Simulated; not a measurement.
# C2H3NSi at 6 levels of theory: results, times and hardware

C2H3NSi has 7 atoms, and is taken here as neutral and with spin multiplicity 1. A run at the CCSD(T)/def2-TZVPP level (177 basis functions) needed 13 s, on 2 threads of an Intel Xeon 6975P-C (Granite Rapids).

Neighbour distances include: Si–C 1.71 Å, C–N 1.16 Å, C–C 1.41 Å, Si–H 1.47 Å. Single points, run with an electronic-structure code. Settings: def2-TZVPP (177 functions). Each one ran with 2 threads of an Intel Xeon 6975P-C (Granite Rapids).
- PBE-D4: 1.1 s; energy −421.94162 hartree
- r²SCAN-D4: 1.7 s; energy −422.14547 hartree
- B3LYP-D4: 1.4 s; energy −422.28352 hartree
- PBE0-D4: 1.4 s; energy −421.96802 hartree, HOMO–LUMO gap 4.72 eV
- ωB97M-V: 3.4 s; energy −422.17929 hartree
- CCSD(T) (8 frozen orbitals): 13 s; energy −421.52658 hartree, correlation energy −0.66920 hartree

On like hardware and at like settings, r²SCAN-D4 took about 1.5 times as long as PBE-D4, ωB97M-V about 3.1 times and CCSD(T) about 11 times.

The CCSD(T) run was launched with `dft run in.yaml --threads 2 --pin off --events-out ev --progress --plain --max-ram 4352MiB`.

Times are wall-clock times, each measured once on a host shared with other jobs, which makes it rough. The times of the program are those of a development build of December 2026. Unless noted, its times include a search for a lower state from other starts. Results belong to these settings; their convergence is not shown here.
